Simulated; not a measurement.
# C3H11NSi2 at 2 levels of theory: results, times and hardware

C3H11NSi2 (SMILES NC1CC([SiH3])[SiH2]1) has 17 atoms, and is taken here as neutral and with spin multiplicity 1. A geometry optimisation at the PBE0/6-31G* level (120 basis functions) took 41 s, on 2 threads of an AMD EPYC 9R14 (Zen 4). Every run below took under five minutes.

Neighbour distances at the start include: Si–C 1.91 to 1.97 Å, C–N 1.45 Å, C–C 1.53 to 1.56 Å, Si–H 1.46 to 1.54 Å. Geometry optimisations, run with an electronic-structure code.

| Method | Basis | Energy (hartree) | Dipole (D) | Wall time | Hardware |
| --- | --- | --- | --- | --- | --- |
| PBE-D4 | STO-3G (49 functions) | −745.27083 | 1.13 | 97 s | 1 thread, Arm Neoverse V2 |
| PBE0 | 6-31G* (120 functions) | −754.14252 | 1.53 | 41 s | 2 threads, AMD EPYC 9R14 (Zen 4) |

No ratio is drawn from the two times, since the runs differ in hardware and settings.

The PBE0/6-31G* run was launched with `dft run input.yaml --threads 2 --pin off --max-ram 3072MiB --backend cpu --events-out ev --progress --plain --runs-dir out`.

Each time is the wall time of a single run on a host shared with other jobs, which makes it rough. The times of the program are those of a development build of December 2026. Unless noted, its times include a search for a lower state from other starts. Results belong to these settings; their convergence is not shown here.
